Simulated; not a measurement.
SiPF3: results and run times by method

SiPF3 has 5 atoms, and is taken here as neutral and with spin multiplicity 1. A run at the MP2/def2-TZVPP level (177 basis functions) took 3.3 s, on 1 thread of an Intel Xeon 6975P-C (Granite Rapids). Every run below took under ten seconds.

Neighbour distances: Si–P 2.37 Å, P–F 1.63 to 1.76 Å, Si–F 1.64 to 2.09 Å. Single points, computed with an electronic-structure code. Each run used 1 thread of an Intel Xeon 6975P-C (Granite Rapids).

Method   Basis                       Energy (hartree)  Correlation energy (hartree)  HOMO–LUMO gap (eV)  Dipole (D)  Wall time  Notes
PBE0     def2-TZVPD (206 functions)  −930.05747        –                             4.58                1.04        6.0 s      also forces
MP2      def2-TZVPP (177 functions)  −929.18196        −0.99208                      –                   –           3.3 s      13 frozen orbitals
CCSD(T)  def2-SVP (78 functions)     −928.36086        −0.79023                      –                   –           2.7 s      13 frozen orbitals

No ratio to PBE0/def2-TZVPD is drawn for MP2/def2-TZVPP or CCSD(T)/def2-SVP, since the runs differ in settings.

The MP2/def2-TZVPP run was launched with:
    dft run input.yaml --threads 1 --pin off --max-ram 2610MiB --events-out events.jsonl --progress --plain --runs-dir runs

Each time is the wall time of a single run on a host shared with other jobs, which makes it rough. The program was a development build of December 2026, and later builds may differ in speed. Unless noted, its times include a search for a lower state from other starts. The results hold for the settings shown, and need not be converged.
